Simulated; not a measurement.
# MgInH3: results and run times by method

MgInH3 (SMILES [MgH][InH2]) has 5 atoms, and is taken here as neutral and with spin multiplicity 1. A run at the CCSD(T)/def2-TZVPP level (124 basis functions) needed 10 s, on 2 threads of an Intel Xeon 6975P-C (Granite Rapids). Every run below took under a minute.

Neighbour distances: Mg–In 2.79 Å, In–H 1.75 Å, Mg–H 1.71 Å. Single points, run with an electronic-structure code. Settings: def2-TZVPP (124 functions); core potential. Hardware for each run: 2 threads of an Intel Xeon 6975P-C (Granite Rapids).

| Method | Energy (hartree) | Correlation energy (hartree) | HOMO–LUMO gap (eV) | Wall time | Notes |
| --- | --- | --- | --- | --- | --- |
| PBE-D4 | −391.84279 | – | – | 0.95 s |  |
| r²SCAN-D4 | −392.01235 | – | – | 2.0 s |  |
| B3LYP-D4 | −392.07426 | – | – | 1.3 s |  |
| PBE0-D4 | −391.86428 | – | 3.92 | 1.4 s |  |
| ωB97M-V | −391.89520 | – | – | 3.6 s |  |
| CCSD(T) | −391.05923 | −0.53132 | – | 10 s | 5 frozen orbitals |

On like hardware and at like settings, ωB97M-V took about 1.8 times as long as r²SCAN-D4, and CCSD(T) about 5.1 times.

The CCSD(T) run was launched with `dft run in.yaml --threads 2 --pin off --events-out ev --progress --plain --max-ram 4352MiB`.

Each time is the wall time of a single run on a shared host, where other jobs can slow it. The times of the program are those of a development build of December 2026. Unless noted, its times include a search for a lower state from other starts. The results hold for the settings shown, and need not be converged.
